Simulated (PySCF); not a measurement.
AlSiH4OCl3 at 9 levels of theory: results, times and hardware

AlSiH4OCl3 has 10 atoms, and is taken here as neutral and with spin multiplicity 1. A run at the CCSD(T)/def2-SVP level (124 basis functions) took 54 s in PySCF, on 2 threads of an Intel Xeon 6975P-C (Granite Rapids). Every run below took under five minutes.

Neighbour distances include: Al–Cl 2.10 to 2.11 Å, Si–O 1.72 Å, Al–O 1.91 Å, Si–H 1.47 to 1.48 Å. Single points, computed with PySCF 2.14.0. Settings: density fitting. Each one ran with 2 threads of an Intel Xeon 6975P-C (Granite Rapids).

Method     Basis                       Energy (hartree)  Correlation energy (hartree)  HOMO–LUMO gap (eV)  Dipole (D)  Wall time  Notes
PBE-D4     def2-TZVPP (297 functions)  −1989.59976       –                             4.97                5.63        21 s
SVWN5      def2-TZVPP (297 functions)  −1983.32653       –                             4.87                5.66        13 s
r²SCAN-D4  def2-TZVPP (297 functions)  −1990.36244       –                             5.74                5.79        29 s
B3LYP-D4   def2-TZVPP (297 functions)  −1990.64350       –                             6.69                5.82        16 s
PBE0-D4    def2-TZVPP (297 functions)  −1989.77097       –                             7.23                5.83        15 s
ωB97M-V    def2-TZVPP (297 functions)  −1990.41035       –                             11.17               5.85        78 s
PBE-QIDH   def2-TZVPP (297 functions)  −1989.33942       –                             –                   –           15 s       26 frozen orbitals
MP2        def2-TZVPP (297 functions)  −1987.95359       −1.01020                      –                   –           4.8 s      26 frozen orbitals
CCSD(T)    def2-SVP (124 functions)    −1987.01374       −0.82560                      –                   –           54 s       26 frozen orbitals

With matching settings and hardware, ωB97M-V/def2-TZVPP took about 3.7 times as long as PBE-D4/def2-TZVPP, PBE-QIDH/def2-TZVPP about 0.71 times and MP2/def2-TZVPP about 0.23 times. A ratio under one can come from fewer iterations or a quieter host. No ratio to PBE-D4/def2-TZVPP is drawn for CCSD(T)/def2-SVP, since the runs differ in settings.

The CCSD(T)/def2-SVP run was launched with:
    python input.py

Times are wall-clock times, each measured once on a host shared with other jobs, which makes it rough. Results belong to these settings; their convergence is not shown here.
